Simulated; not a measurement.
# Timings for C4H11Al: LDA, CCSD(T) and more

C4H11Al (SMILES CC[CH2][AlH][CH3]) has 16 atoms, and is taken here as neutral and with spin multiplicity 1. A run at the CCSD(T)/def2-TZVPP level (320 basis functions) finished in 5.0 min, on 4 threads of an AMD EPYC 9R45 (Zen 5). Every run below took under ten minutes.

Neighbour distances: Al–C 1.96 Å, C–C 1.52 to 1.53 Å, Al–H 1.60 Å, C–H 1.09 to 1.10 Å. Single points, computed with an electronic-structure code. Each run used 4 threads of an AMD EPYC 9R45 (Zen 5).

| Method | Basis | Energy (hartree) | Correlation energy (hartree) | HOMO–LUMO gap (eV) | Dipole (D) | Wall time | Notes |
| --- | --- | --- | --- | --- | --- | --- | --- |
| LDA | def2-TZVPP (320 functions) | −398.94733 | – | 4.30 | – | 0.85 s |  |
| BLYP-D4 | def2-TZVPP (320 functions) | −401.46245 | – | 4.46 | – | 1.3 s |  |
| B97M-V | def2-TZVPP (320 functions) | −401.49290 | – | 4.93 | – | 4.2 s |  |
| r²SCAN-D4 | def2-TZVPP (320 functions) | −401.41238 | – | 5.04 | 0.81 | 2.5 s | also forces |
| HSE06-D4 | def2-TZVPP (320 functions) | −401.21601 | – | 5.70 | – | 2.0 s |  |
| LC-ωPBE | def2-TZVPP (320 functions) | −401.36500 | – | 11.21 | – | 1.8 s |  |
| PBE0-D4 | def2-TZVPP (320 functions) | −401.23348 | – | 6.47 | – | 1.9 s |  |
| B2PLYP | def2-TZVPP (320 functions) | −401.26421 | – | – | – | 3.4 s | 9 frozen orbitals |
| MP2 | def2-QZVPP (628 functions) | −400.71839 | −0.84597 | – | – | 18 s | 9 frozen orbitals |
| RPA@PBE | def2-TZVPP (320 functions) | −401.19418 | −1.38622 | – | – | 3.1 s | 9 frozen orbitals |
| CCSD(T) | def2-TZVPP (320 functions) | −400.74807 | −0.89044 | – | – | 5.0 min | 9 frozen orbitals |

At the same numerical settings on the same kind of machine, B2PLYP/def2-TZVPP took about 2.6 times as long as BLYP-D4/def2-TZVPP, RPA@PBE/def2-TZVPP about 2.4 times and CCSD(T)/def2-TZVPP about 230 times. No ratio to BLYP-D4/def2-TZVPP is drawn for r²SCAN-D4/def2-TZVPP or MP2/def2-QZVPP, since the runs differ in settings.

The CCSD(T)/def2-TZVPP run was launched with `dft run in.yaml --threads 4 --pin off --events-out ev --progress --plain --max-ram 10444MiB`.

Times are wall-clock times, each measured once on a shared host, where other jobs can slow it. The program was a development build of December 2026, and later builds may differ in speed. Unless noted, its times include a search for a lower state from other starts. The results hold for the settings shown, and need not be converged.
